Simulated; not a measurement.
# What PBE and HSE06 cost for NaAgI2

The system is a crystal of composition NaAgI2. A run at the HSE06 level (4 atoms, 4×4×4 k mesh) took 53 s, on 4 threads of an Arm Neoverse N1. Every run below took under a minute.

Cell: 4 atoms, space group R-3m, edges of 7.688 Å, angles of 33.7°, 31.16 Å³ per atom. Single points with forces and stress, run with an electronic-structure code. Settings: no spin polarisation.
- PBE (plane waves to 420 eV with PAW; 6×6×6 mesh; also bands on a path): 4.3 s on 2 threads of an Arm Neoverse V2; gap 2.19 eV, pressure 0.6 GPa, largest force 0.033 eV/Å
- r²SCAN (plane waves to 500 eV with PAW; 4×4×4 mesh; also fields on a grid): 6.0 s on 4 threads of an Arm Neoverse N1; gap 2.87 eV, pressure 0.1 GPa, largest force 0.004 eV/Å
- HSE06 (plane waves to 420 eV with PAW; 4×4×4 mesh): 53 s on 4 threads of an Arm Neoverse N1; gap 3.35 eV, pressure 0.4 GPa, largest force 0.013 eV/Å

No ratio to PBE is drawn for r²SCAN or HSE06, since the runs differ in hardware and settings.

The HSE06 run was launched with `dft run input.yaml --threads 4 --pin off --max-ram 3686MiB --backend cpu --events-out ev --progress --plain --runs-dir out`.

Times are wall-clock times, each measured once on a shared host, where other jobs can slow it. The times of the program are those of a development build of December 2026. Gaps are read on the k mesh, which can miss the band edges. The results hold for the settings shown, and need not be converged.
